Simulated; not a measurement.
# LiCa8F16 at 4 levels of theory: results, times and hardware

The system is a supercell of composition LiCa8F16 with a charge of +1 per cell. A run at the HSE06 level (25 atoms, 1×1×1 shifted k mesh) needed 19 s, on 8 threads of an Arm Neoverse V2. Every run below took under a minute.

Cell: 25 atoms, edges of 7.795 Å, angles of 60°, 13.40 Å³ per atom. Single points with forces, computed with an electronic-structure code. Settings: no spin polarisation. Each one ran with 8 threads of an Arm Neoverse V2.

| Method | Basis | k mesh | Gap (eV) | Largest force (eV/Å) | Wall time |
| --- | --- | --- | --- | --- | --- |
| LDA | PAW (an earlier set), 420 eV | 1×1×1 shifted | 7.23 | 0.152 | 2.4 s |
| PBE | PAW (an earlier set), 420 eV | 2×2×2 shifted | 7.59 | 0.027 | 5.9 s |
| r²SCAN | PAW (an earlier set), 500 eV | 1×1×1 shifted | 8.25 | 0.057 | 4.2 s |
| HSE06 | PAW (an earlier set), 420 eV | 1×1×1 shifted | 9.66 | 0.068 | 19 s |

No ratio to PBE is drawn for r²SCAN or HSE06, since the runs differ in settings. From LDA to HSE06 the gap goes from 7.23 to 9.66 eV.

The HSE06 run was launched with `dft run input.yaml --threads 8 --pin off --max-ram 18841MiB --backend cpu --events-out ev --progress --plain --runs-dir out`.

Each time is the wall time of a single run on a shared host, where other jobs can slow it. The program was a development build of December 2026, and later builds may differ in speed. Gaps lie between the cell's highest filled and lowest empty level on the k mesh. The 1×1×1 mesh is coarse, and a denser one would cost more. The results hold for the settings shown, and need not be converged.
